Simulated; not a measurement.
# Timings for C2H3BCl2O: LDA, CCSD(T) and more

C2H3BCl2O has 9 atoms, and is taken here as neutral and with spin multiplicity 1. A run at the CCSD(T)/def2-TZVPP level (250 basis functions) finished in 3.3 min, on 4 threads of an Arm Neoverse V1. Every run below took under five minutes.

Neighbour distances include: C–Cl 1.68 Å, B–Cl 1.82 Å, C–O 1.27 to 1.52 Å, B–C 1.60 to 1.65 Å. Single points, run with an electronic-structure code. Each one ran with 4 threads of an Arm Neoverse V1.

| Method | Basis | Energy (hartree) | Correlation energy (hartree) | HOMO–LUMO gap (eV) | Dipole (D) | Wall time | Notes |
| --- | --- | --- | --- | --- | --- | --- | --- |
| LDA | def2-TZVPP (250 functions) | −1094.07443 | – | 2.57 | – | 1.5 s |  |
| BLYP-D4 | def2-TZVPP (250 functions) | −1098.52468 | – | 2.69 | – | 2.5 s |  |
| B97M-V | def2-TZVPP (250 functions) | −1098.32038 | – | 3.31 | – | 9.0 s |  |
| r²SCAN-D4 | def2-TZVPP (250 functions) | −1098.41152 | – | 3.12 | 3.24 | 5.5 s | also forces |
| HSE06-D4 | def2-TZVPP (250 functions) | −1098.04028 | – | 4.20 | – | 5.5 s |  |
| PBE0-D4 | def2-TZVPP (250 functions) | −1098.06532 | – | 4.99 | – | 4.4 s |  |
| r²SCANh-D4 | def2-TZVPP (250 functions) | −1098.39802 | – | 3.98 | – | 7.0 s |  |
| B2PLYP | def2-TZVPP (250 functions) | −1098.16248 | – | – | – | 7.5 s | 14 frozen orbitals |
| MP2 | def2-QZVPP (458 functions) | −1097.24063 | −1.11714 | – | – | 30 s | 14 frozen orbitals |
| RPA@PBE | def2-TZVPP (250 functions) | −1097.68658 | −1.67258 | – | – | 6.5 s | 14 frozen orbitals |
| CCSD(T) | def2-TZVPP (250 functions) | −1097.22162 | −1.13113 | – | – | 3.3 min | 14 frozen orbitals |

On like hardware and at like settings, B2PLYP/def2-TZVPP took about 5.0 times as long as LDA/def2-TZVPP, RPA@PBE/def2-TZVPP about 4.3 times and CCSD(T)/def2-TZVPP about 130 times. No ratio to LDA/def2-TZVPP is drawn for r²SCAN-D4/def2-TZVPP or MP2/def2-QZVPP, since the runs differ in settings.

The CCSD(T)/def2-TZVPP run was launched with `dft run in.yaml --threads 4 --pin off --events-out ev --progress --plain --max-ram 10444MiB`.

Times are wall-clock times, each measured once on a shared host, where other jobs can slow it. The times of the program are those of a development build of December 2026. Unless noted, its times include a search for a lower state from other starts. The results hold for the settings shown, and need not be converged.
